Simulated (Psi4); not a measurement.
# B2NH3F: results and run times by method

B2NH3F has 7 atoms, and is taken here with a charge of −1 and with spin multiplicity 1. A run at the CCSD/6-311+G** level (106 basis functions) took 35 s in Psi4, on 1 thread of an AMD EPYC 9R45 (Zen 5). Every run below took under five minutes.

Neighbour distances: B–F 1.32 Å, B–N 1.41 to 1.42 Å, N–H 1.01 Å, B–H 1.17 Å. Single points, computed with Psi4 1.11. Settings: 6-311+G** (106 functions).
- ωB97M-V: 2.8 min on 1 thread of an Intel Xeon Platinum 8488C (Sapphire Rapids); energy −206.12300 hartree, HOMO–LUMO gap 3.87 eV
- B2PLYP (4 frozen orbitals; density fitting for correlation): 23 s on 1 thread of an Intel Xeon Platinum 8488C (Sapphire Rapids); energy −206.01477 hartree
- CCSD (4 frozen orbitals): 35 s on 1 thread of an AMD EPYC 9R45 (Zen 5); energy −205.67319 hartree, correlation energy −0.59695 hartree

No ratio to ωB97M-V is drawn for B2PLYP or CCSD, since the runs differ in hardware or settings. The highest filled level lies above zero in at least one run, where the extra charge is then held only by the finite basis.

The CCSD run was launched with `psi4 -n 1 job.dat job.out`.

Times are wall-clock times, each measured once on a shared host, where other jobs can slow it. The results hold for the settings shown, and need not be converged.
